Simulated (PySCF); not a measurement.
C7H9FNP: results and run times by method

C7H9FNP (SMILES FC1CP(n2cccc2)C1) has 19 atoms, and is taken here as neutral and with spin multiplicity 1. An NMR calculation at the PBE0/pcSseg-1 level (222 basis functions) finished in 41 s in PySCF, on 1 thread of an Arm Neoverse V2. Every run below took under a minute.

Neighbour distances include: P–N 1.75 Å, C–P 1.88 Å, C–F 1.37 Å, C–N 1.38 Å. NMR calculations, computed with PySCF 2.14.0 (with in-house routines). Settings: pcSseg-1 (222 functions); density fitting. Hardware for each run: 1 thread of an Arm Neoverse V2.

Method  Mean C shielding (ppm)  Mean H shielding (ppm)  HOMO–LUMO gap (eV)  Wall time  Notes
PBE     86.6                    26.35                   4.41                52 s
PBE0    90.3                    26.23                   6.48                41 s       continuum solvent, tetrahydrofuran

No ratio is drawn from the two times, since the runs differ in settings.

Times are wall-clock times, each measured once on a host shared with other jobs, which makes it rough. The results hold for the settings shown, and need not be converged.
